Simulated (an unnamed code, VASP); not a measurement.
# CaMg at 2 levels of theory: results, times and hardware

The system is a crystal of composition CaMg. A relaxation of cell and atoms at the r²SCAN+rVV10 level (8 atoms, 2×6×4 k mesh) finished in 3.3 min in the unnamed code, on 4 threads of an Arm Neoverse N1.

Starting cell: 8 atoms, space group Pnma, edges of 12.456, 3.887 and 5.390 Å, angles of 90°, 32.62 Å³ per atom. Relaxation of cell and atoms, computed with the unnamed code. Further output: fields on a grid. Settings: plane waves to 500 eV with PAW; a 2×6×4 k mesh; no spin polarisation. r²SCAN+rVV10 took 3.3 min on 4 threads of an Arm Neoverse N1. Result: relaxed volume 33.46 Å³/atom, no gap.

The cell is the same as at the start above. Single point with forces and stress, computed with VASP 6.6.1. Settings: plane waves to 600 eV with PAW (Ca_sv, Mg); a 2×6×4 k mesh; no spin polarisation; PBEsol with 1 MPI rank on an Intel Xeon. Result: no gap, pressure 0.0 GPa.

The r²SCAN+rVV10 run was launched with `dft run input.yaml --threads 4 --pin off --max-ram 4608MiB --backend cpu --events-out ev --progress --plain --runs-dir out`.

Each time is the wall time of a single run on a host shared with other jobs, which makes it rough. The unnamed code was a development build of December 2026, and later builds may differ in speed. The results hold for the settings shown, and need not be converged.
